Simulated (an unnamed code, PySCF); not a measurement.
# Timings for C7H10N: r²SCAN, CCSD(T) and more

C7H10N (SMILES Cc1ccc[n+](C)c1) has 18 atoms, and is taken here with a charge of +1 and with spin multiplicity 1. A run at the CCSD(T)/def2-SVP level (162 basis functions) finished in 53 s in the unnamed code, on 4 threads of an Arm Neoverse V1.

Neighbour distances: C–N 1.35 to 1.48 Å, C–C 1.39 to 1.50 Å, C–H 1.09 to 1.10 Å. Single points, computed with the unnamed code. Hardware for each run: 4 threads of an Arm Neoverse V1.

| Method | Basis | Energy (hartree) | Correlation energy (hartree) | Wall time | Notes |
| --- | --- | --- | --- | --- | --- |
| MP2 | def2-TZVPP (388 functions) | −326.58588 | −1.32457 | 13 s | 8 frozen orbitals |
| CCSD(T) | def2-SVP (162 functions) | −326.10848 | −1.20064 | 53 s | 8 frozen orbitals |

No ratio is drawn from the two times, since the runs differ in settings.

Another geometry was used too. Neighbour distances: C–N 1.33 to 1.45 Å, C–C 1.38 to 1.49 Å, C–H 1.08 to 1.09 Å. TDDFT calculation with polarisability, computed with PySCF 2.14.0 (with in-house routines). Settings: def2-SVPD (240 functions); density fitting; PBE0 (6 singlets and 2 triplets). Result: lowest singlet excitation 5.23 eV, HOMO–LUMO gap 6.05 eV.

Another geometry was used too. Neighbour distances: C–N 1.34 to 1.45 Å, C–C 1.38 to 1.49 Å, C–H 1.08 to 1.09 Å. Single point, run with the unnamed code. Settings: def2-SVP (162 functions); no search from other starts. r²SCAN-D4 took 2.5 s on 4 threads of an Arm Neoverse V1. Result: energy −326.85589 hartree.

The CCSD(T)/def2-SVP run was launched with `dft run input.yaml --threads 4 --pin off --max-ram 7830MiB --events-out events.jsonl --progress --plain --runs-dir runs`.

Times are wall-clock times, each measured once on a host shared with other jobs, which makes it rough. The times of the unnamed code are those of a development build of December 2026. Unless noted, its times include a search for a lower state from other starts. Results belong to these settings; their convergence is not shown here.
